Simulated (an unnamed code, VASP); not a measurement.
How long does r²SCAN take for Li10O5?

The system is a slab of composition Li10O5. A relaxation of the atoms at the r²SCAN level (15 atoms, 8×6×1 k mesh) needed 2.6 min in the unnamed code, on 4 threads of an AMD EPYC (Zen 3).

Starting cell: 15 atoms, edges of 3.232, 4.571 and 20.464 Å, angles of 90°. Relaxation of the atoms, computed with the unnamed code. Further output: fields on a grid. Settings: plane waves to 500 eV with PAW (an earlier set); an 8×6×1 k mesh; no spin polarisation. r²SCAN took 2.6 min on 4 threads of an AMD EPYC (Zen 3). Result: gap 3.91 eV.

Another structure of this composition, at the start: 15 atoms, edges of 3.270, 4.625 and 20.541 Å, angles of 90°. Relaxation of the atoms, computed with VASP 6.6.1. Settings: plane waves to 650 eV with PAW (Li_sv, O); an 8×6×1 k mesh; no spin polarisation; PBE. Result: gap 3.36 eV.

The r²SCAN run was launched with:
    dft run input.yaml --threads 4 --pin off --max-ram 12288MiB --backend cpu --events-out ev --progress --plain --runs-dir out

Each time is the wall time of a single run on a shared host, where other jobs can slow it. The times of the unnamed code are those of a development build of December 2026. Gaps lie between the cell's highest filled and lowest empty level on the k mesh. The results hold for the settings shown, and need not be converged.
